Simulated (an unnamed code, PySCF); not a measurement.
The cost of calculations on WO3Cl

WO3Cl has 5 atoms, and is taken here with a charge of −1 and with spin multiplicity 1. A run at the CCSD(T)/def2-SVPD level (131 basis functions) finished in 29 s in the unnamed code, on 4 threads of an Arm Neoverse V1, building on an earlier run.

Neighbour distances: W–Cl 2.37 Å, W–O 1.75 Å. Single points, computed with the unnamed code. Settings: no search from other starts; core potential; started from an earlier run. Hardware for each run: 4 threads of an Arm Neoverse V1.

Method      Basis                       Energy (hartree)  Correlation energy (hartree)  HOMO–LUMO gap (eV)  Wall time  Notes
PBE-D4      def2-TZVPD (209 functions)  −753.06583        –                             4.67                2.9 s      also forces
r²SCAN-D4   def2-TZVPD (209 functions)  −753.32542        –                             5.17                5.5 s
HF          def2-TZVPD (209 functions)  −750.82872        –                             11.75               1.9 s
HSE06-D4    def2-TZVPD (209 functions)  −752.98848        –                             6.06                3.4 s
PBE0-D4     def2-TZVPD (209 functions)  −753.00616        –                             6.75                3.5 s
r²SCANh-D4  def2-TZVPD (209 functions)  −753.27214        –                             6.04                6.5 s
B2PLYP      def2-TZVPD (209 functions)  −753.02405        –                             –                   6.5 s      8 frozen orbitals
MP2         def2-TZVPD (209 functions)  −752.21894        −1.39022                      –                   3.1 s      8 frozen orbitals
RPA@PBE     def2-TZVPD (209 functions)  −752.68918        −1.95302                      –                   6.5 s      8 frozen orbitals
CCSD(T)     def2-SVPD (131 functions)   −751.54538        −1.16391                      –                   29 s       8 frozen orbitals

No ratio to PBE-D4/def2-TZVPD is drawn for the higher levels, since the runs differ in settings.

Another geometry was used too. Neighbour distances: W–Cl 2.27 Å, W–O 1.70 Å. Single points, computed with PySCF 2.14.0. Settings: core potential. Each run used 1 thread of an Intel Xeon at 2.5 GHz (Skylake/Cascade Lake).

Method   Basis                      Energy (hartree)  Correlation energy (hartree)  HOMO–LUMO gap (eV)  Notes
BLYP     def2-SVPD (131 functions)  −752.94426        –                             4.94                also forces
HF       def2-SVP (92 functions)    −750.34582        –                             14.36               also forces
PBE0     def2-SVP (92 functions)    −752.52514        –                             7.63                also forces
MP2      def2-TZVP (170 functions)  −752.17967        −1.35532                      –                   8 frozen orbitals; also forces
CCSD(T)  def2-SVP (92 functions)    −751.42615        −1.08033                      –                   8 frozen orbitals

The CCSD(T)/def2-SVPD run was launched with:
    dft run in.yaml --threads 4 --pin off --events-out ev --progress --plain --max-ram 3916MiB

Each time is the wall time of a single run on a shared host, where other jobs can slow it. The unnamed code was a development build of December 2026, and later builds may differ in speed. The results hold for the settings shown, and need not be converged.
